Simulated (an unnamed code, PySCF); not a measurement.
What PBE cost for C4H4N2Si

C4H4N2Si (SMILES N#CC#CC=N[SiH3]) has 11 atoms, and is taken here as neutral and with spin multiplicity 1.

Neighbour distances include: Si–N 1.76 Å, C–N 1.16 to 1.27 Å, C–C 1.22 to 1.44 Å, Si–H 1.49 to 1.50 Å. NMR calculations, run with PySCF 2.14.0 (with in-house routines). Settings: pcSseg-1 (146 functions); density fitting. Each one ran with 1 thread of an Arm Neoverse V1.

Method     Mean C shielding (ppm)  Mean H shielding (ppm)  HOMO–LUMO gap (eV)  Wall time
BLYP       73.8                    25.59                   2.84                18 s
PBE        77.0                    25.29                   2.78                19 s
B3LYP      75.5                    25.70                   4.73                12 s
CAM-B3LYP  76.0                    25.69                   7.69                17 s
mPW1PW91   78.5                    25.58                   5.17                12 s

On like hardware and at like settings, B3LYP took about 0.65 times as long as PBE. A ratio under one can come from fewer iterations or a quieter host.

Neighbour distances include: Si–N 1.76 Å, C–N 1.16 to 1.27 Å, C–C 1.22 to 1.44 Å, Si–H 1.49 to 1.50 Å. Single points, run with the unnamed code. Hardware for each run: 2 threads of an Intel Xeon at 2.7 GHz.

Method   Basis                       Energy (hartree)  Correlation energy (hartree)  Notes
MP2      def2-TZVPP (284 functions)  −552.75885        −1.10717                      11 frozen orbitals
CCSD(T)  def2-SVP (122 functions)    −552.23791        −0.99196                      11 frozen orbitals

Another geometry was used too. Neighbour distances include: Si–N 1.73 Å, C–N 1.15 to 1.26 Å, C–C 1.21 to 1.41 Å, Si–H 1.46 Å. Single point, computed with the unnamed code. Settings: def2-SVP (122 functions); no search from other starts; r²SCAN-D4 on 2 threads of an Intel Xeon at 2.7 GHz. Result: energy −553.24831 hartree.

The CCSD(T)/def2-SVP run was launched with:
    dft run input.yaml --threads 2 --pin off --max-ram 4350MiB --events-out events.jsonl --progress --plain --runs-dir runs

Each time is the wall time of a single run on a host shared with other jobs, which makes it rough. The unnamed code was a development build of December 2026. Results belong to these settings; their convergence is not shown here.
